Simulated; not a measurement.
The cost of calculations on K2ZnH4

The system is a periodic cell of composition K2ZnH4. A run at the r²SCAN level (28 atoms, 4×5×3 k mesh) took 46 s, on 1 thread of an AMD EPYC 9R45 (Zen 5). Every run below took under a minute.

Cell: 28 atoms, space group Pnma, edges of 7.727, 5.780 and 10.188 Å, angles of 90°, 16.25 Å³ per atom. Single points with forces and stress, computed with an electronic-structure code. Settings: no spin polarisation.

Method  Basis        k mesh  Gap (eV)  Pressure (GPa)  Largest force (eV/Å)  Wall time  Hardware                                       Notes
PBE     PAW, 420 eV  2×4×2   4.18      0.9             0.100                 21 s       1 thread, Intel Xeon 6975P-C (Granite Rapids)
r²SCAN  PAW, 500 eV  4×5×3   4.67      −0.1            0.028                 46 s       1 thread, AMD EPYC 9R45 (Zen 5)                also populations and field gradients

No cost ratio is given, since the runs differ in hardware and settings.

The r²SCAN run was launched with:
    dft run input.yaml --threads 1 --pin off --max-ram 2560MiB --backend cpu --events-out ev --progress --plain --runs-dir out

Each time is the wall time of a single run on a host shared with other jobs, which makes it rough. The program was a development build of December 2026, and later builds may differ in speed. Gaps are read on the k mesh, which can miss the band edges. Results belong to these settings; their convergence is not shown here.
